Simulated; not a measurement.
# Rb3B12H12I: results and run times by method

The system is a periodic cell of composition Rb3B12H12I. A run at the r²SCAN level (28 atoms, 5×5×5 k mesh) took 48 s, on 1 thread of an Intel Xeon 6975P-C (Granite Rapids). Every run below took under a minute.

Cell: 28 atoms, space group R-3m, edges of 7.217 Å, angles of 93°, 13.36 Å³ per atom. Single points with forces, stress, populations and field gradients, run with an electronic-structure code. Settings: a 5×5×5 k mesh; no spin polarisation. Each run used 1 thread of an Intel Xeon 6975P-C (Granite Rapids).

| Method | Basis | Gap (eV) | Pressure (GPa) | Largest force (eV/Å) | Wall time |
| --- | --- | --- | --- | --- | --- |
| PBE | PAW, 420 eV | 4.63 | 0.1 | 0.060 | 26 s |
| r²SCAN | PAW, 500 eV | 5.14 | −1.0 | 0.145 | 48 s |

No ratio is drawn from the two times, since the runs differ in settings.

The r²SCAN run was launched with `dft run input.yaml --threads 1 --pin off --max-ram 2560MiB --backend cpu --events-out ev --progress --plain --runs-dir out`.

Times are wall-clock times, each measured once on a host shared with other jobs, which makes it rough. The times of the program are those of a development build of December 2026. Gaps are read on the k mesh, which can miss the band edges. Results belong to these settings; their convergence is not shown here.
